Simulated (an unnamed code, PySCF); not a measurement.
# C6H11N: results and run times by method

C6H11N (SMILES C=C(C)C1NC1C) has 18 atoms, and is taken here as neutral and with spin multiplicity 1.

Neighbour distances: C–N 1.44 to 1.45 Å, C–C 1.33 to 1.51 Å, N–H 1.02 Å, C–H 1.08 to 1.09 Å. Single points, run with the unnamed code. Hardware for each run: 4 threads of an Arm Neoverse V1.

| Method | Basis | Energy (hartree) | Wall time | Notes |
| --- | --- | --- | --- | --- |
| r²SCAN-D4 | def2-SVP (153 functions) | −289.56360 | 2.2 s | no search from other starts |
| HF | STO-3G (46 functions) | −284.50337 | 0.20 s |  |

No cost ratio is given, since the runs differ in settings.

Another geometry was used too. Neighbour distances: C–N 1.44 to 1.45 Å, C–C 1.32 to 1.51 Å, N–H 1.02 Å, C–H 1.08 to 1.09 Å. TDDFT calculation with polarisability and fields on a grid, run with PySCF 2.14.0 (with in-house routines). Settings: def2-SVPD (228 functions); density fitting; PBE0 (6 singlets and 2 triplets). Result: lowest singlet excitation 6.23 eV, HOMO–LUMO gap 7.15 eV.

The r²SCAN-D4/def2-SVP run was launched with `dft run input.yaml --threads 4 --pin off --max-ram 7830MiB --events-out events.jsonl --progress --plain --runs-dir runs`.

Times are wall-clock times, each measured once on a host shared with other jobs, which makes it rough. The times of the unnamed code are those of a development build of December 2026. Unless noted, its times include a search for a lower state from other starts. The results hold for the settings shown, and need not be converged.
